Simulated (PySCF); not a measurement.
The cost of calculations on C7H11N

C7H11N (SMILES C=NC12CCCC1C2) has 19 atoms, and is taken here as neutral and with spin multiplicity 1. An NMR calculation at the PBE0/pcSseg-1 level (191 basis functions) finished in 21 s in PySCF, on 1 thread of an AMD EPYC 9R14 (Zen 4). Every run below took under a minute.

Neighbour distances: C–N 1.26 to 1.39 Å, C–C 1.49 to 1.54 Å, C–H 1.08 to 1.09 Å. NMR calculations, run with PySCF 2.14.0 (with in-house routines). Settings: density fitting. Each run used 1 thread of an AMD EPYC 9R14 (Zen 4).

Method  Basis                         Mean C shielding (ppm)  Mean H shielding (ppm)  HOMO–LUMO gap (eV)  Wall time  Notes
B3LYP   ANO-RCC-VDZP (167 functions)  138.2                   29.16                   6.44                37 s
PBE0    pcSseg-1 (191 functions)      137.3                   29.04                   6.87                21 s       also field gradients

No ratio is drawn from the two times, since the runs differ in settings.

Each time is the wall time of a single run on a host shared with other jobs, which makes it rough. Results belong to these settings; their convergence is not shown here.
